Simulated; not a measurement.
# Timings for Ge2SiH: PBE, CCSDT(Q) and more

Ge2SiH has 4 atoms, and is taken here as neutral and with spin multiplicity 4, which need not be its ground state. A run at the CCSDT(Q)/cc-pVDZ level (77 basis functions) took 4.1 min, on 1 thread of an Arm Neoverse V1. Every run below took under five minutes.

Neighbour distances: Ge–Si 2.32 to 2.34 Å, Ge–H 1.79 Å, Si–H 1.73 Å. Single points, computed with an electronic-structure code. Each run used 1 thread of an Arm Neoverse V1.

| Method | Basis | Energy (hartree) | Correlation energy (hartree) | Dipole (D) | Wall time | Notes |
| --- | --- | --- | --- | --- | --- | --- |
| PBE | cc-pVDZ (77 functions) | −4443.16693 | – | – | 9.0 s | unrestricted |
| r²SCAN | cc-pVDZ (77 functions) | −4443.88673 | – | 0.87 | 28 s | unrestricted; also forces |
| HF | cc-pVDZ (77 functions) | −4440.08908 | – | – | 19 s | unrestricted |
| B3LYP | cc-pVDZ (77 functions) | −4444.04231 | – | – | 12 s | unrestricted |
| CAM-B3LYP | cc-pVDZ (77 functions) | −4444.15950 | – | – | 12 s | unrestricted |
| r²SCAN0 | cc-pVDZ (77 functions) | −4443.84244 | – | – | 21 s | unrestricted |
| B2PLYP | cc-pVDZ (77 functions) | −4442.96587 | – | – | 11 s | 33 frozen orbitals; unrestricted |
| MP2 | 6-31G (73 functions) | −4439.53292 | −0.11852 | – | 27 s | 33 frozen orbitals; restricted open-shell; also forces |
| RPA@PBE | cc-pVDZ (77 functions) | −4440.45972 | −0.41866 | – | 17 s | 33 frozen orbitals; unrestricted |
| CCSD(T) | cc-pVDZ (77 functions) | −4440.35274 | −0.26366 | – | 90 s | 33 frozen orbitals; unrestricted; also forces |
| CCSDT(Q) | cc-pVDZ (77 functions) | −4440.35632 | −0.26724 | – | 4.1 min | 33 frozen orbitals; unrestricted |

No ratio to PBE/cc-pVDZ is drawn for the higher levels, because of different settings or searches for a lower state. CCSDT(Q)/cc-pVDZ lies 3.58 millihartree below CCSD(T)/cc-pVDZ.

The CCSDT(Q)/cc-pVDZ run was launched with `dft run in.yaml --threads 1 --pin off --events-out ev --progress --plain --max-ram 2393MiB`.

Each time is the wall time of a single run on a shared host, where other jobs can slow it. The program was a development build of December 2026, and later builds may differ in speed. Unless noted, its times include a search for a lower state from other starts. The results hold for the settings shown, and need not be converged.
